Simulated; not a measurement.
# Timings for AlSiH2OCl: PBE, CCSD(T) and more

AlSiH2OCl has 6 atoms, and is taken here as neutral and with spin multiplicity 1. A run at the CCSD(T)/def2-TZVPP level (185 basis functions) finished in 63 s, on 2 threads of an Arm Neoverse N1. Every run below took under five minutes.

Neighbour distances: Si–O 1.64 Å, Al–O 1.72 Å, Cl–H 1.28 Å, Si–H 1.55 Å. No bond of normal length joins AlSiHO and HCl, which come within 3.42 Å. Single points, computed with an electronic-structure code. Settings: def2-TZVPP (185 functions). Hardware for each run: 2 threads of an Arm Neoverse N1.

| Method | Energy (hartree) | Correlation energy (hartree) | HOMO–LUMO gap (eV) | Wall time | Notes |
| --- | --- | --- | --- | --- | --- |
| PBE-D4 | −1068.09699 | – | – | 3.2 s |  |
| r²SCAN-D4 | −1068.51537 | – | – | 7.5 s |  |
| B3LYP-D4 | −1068.71997 | – | – | 4.5 s |  |
| PBE0-D4 | −1068.17685 | – | 4.04 | 4.8 s |  |
| ωB97M-V | −1068.57463 | – | – | 14 s |  |
| CCSD(T) | −1067.15031 | −0.66520 | – | 63 s | 16 frozen orbitals |

At the same numerical settings on the same kind of machine, r²SCAN-D4 took about 2.4 times as long as PBE-D4, ωB97M-V about 4.4 times and CCSD(T) about 20 times.

The CCSD(T) run was launched with `dft run in.yaml --threads 2 --pin off --events-out ev --progress --plain --max-ram 4352MiB`.

Each time is the wall time of a single run on a shared host, where other jobs can slow it. The times of the program are those of a development build of December 2026. Unless noted, its times include a search for a lower state from other starts. Results belong to these settings; their convergence is not shown here.
